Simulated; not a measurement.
# The cost of calculations on CH9N3Zr

CH9N3Zr has 14 atoms, and is taken here as neutral and with spin multiplicity 1. A run at the r²SCAN-D4/def2-SVP level (132 basis functions) finished in 4.5 s, on 2 threads of an Arm Neoverse V1. Every run below took under ten seconds.

Neighbour distances include: Zr–N 2.05 to 2.75 Å, Zr–C 2.85 Å, N–N 1.44 Å, C–N 1.46 Å. Single points, run with an electronic-structure code. Each run used 2 threads of an Arm Neoverse V1.

| Method | Basis | Energy (hartree) | HOMO–LUMO gap (eV) | Wall time | Notes |
| --- | --- | --- | --- | --- | --- |
| r²SCAN-D4 | def2-SVP (132 functions) | −254.53432 | 2.92 | 4.5 s | no search from other starts; core potential |
| HF | STO-3G (56 functions) | −3707.08269 | – | 0.59 s |  |

No cost ratio is given, since the runs differ in settings.

The r²SCAN-D4/def2-SVP run was launched with `dft run input.yaml --threads 2 --pin off --max-ram 6090MiB --events-out events.jsonl --progress --plain --runs-dir runs`.

Times are wall-clock times, each measured once on a shared host, where other jobs can slow it. The program was a development build of December 2026, and later builds may differ in speed. Unless noted, its times include a search for a lower state from other starts. Results belong to these settings; their convergence is not shown here.
